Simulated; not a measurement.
# Cr2O: results and run times by method

Cr2O has 3 atoms, and is taken here as neutral and with spin multiplicity 3, which need not be its ground state. A run at the RPA@PBE/def2-TZVP level (121 basis functions) finished in 4.1 s, on 4 threads of an Arm Neoverse V2, building on an earlier run.

Neighbour distances: Cr–Cr 1.76 Å, Cr–O 1.81 Å. Single points, computed with an electronic-structure code. Settings: def2-TZVP (121 functions); unrestricted; no search from other starts; started from an earlier run. Each run used 4 threads of an Arm Neoverse V2.

| Method | Energy (hartree) | Correlation energy (hartree) | Wall time | Notes |
| --- | --- | --- | --- | --- |
| PBE-D4 | −2163.64344 | – | 4.6 s |  |
| B97M-V | −2163.58138 | – | 20 s |  |
| r²SCAN-D4 | −2164.04605 | – | 11 s |  |
| CAM-B3LYP-D4 | −2164.14546 | – | 7.0 s |  |
| LC-ωPBE | −2163.63567 | – | 6.5 s |  |
| ωB97X-V | −2163.74691 | – | 22 s |  |
| PBE-QIDH | −2163.21726 | – | 6.0 s | 11 frozen orbitals |
| RPA@PBE | −2162.84161 | −1.98049 | 4.1 s | 11 frozen orbitals |

No ratio to PBE-D4 is drawn for the higher levels, because of a start from an earlier run. ⟨S²⟩ of the unrestricted determinant reaches 4.68, against 2.00 for a pure spin state.

The RPA@PBE run was launched with `dft run in.yaml --threads 4 --pin off --events-out ev --progress --plain --max-ram 3916MiB`.

Each time is the wall time of a single run on a shared host, where other jobs can slow it. The program was a development build of December 2026, and later builds may differ in speed. Results belong to these settings; their convergence is not shown here.
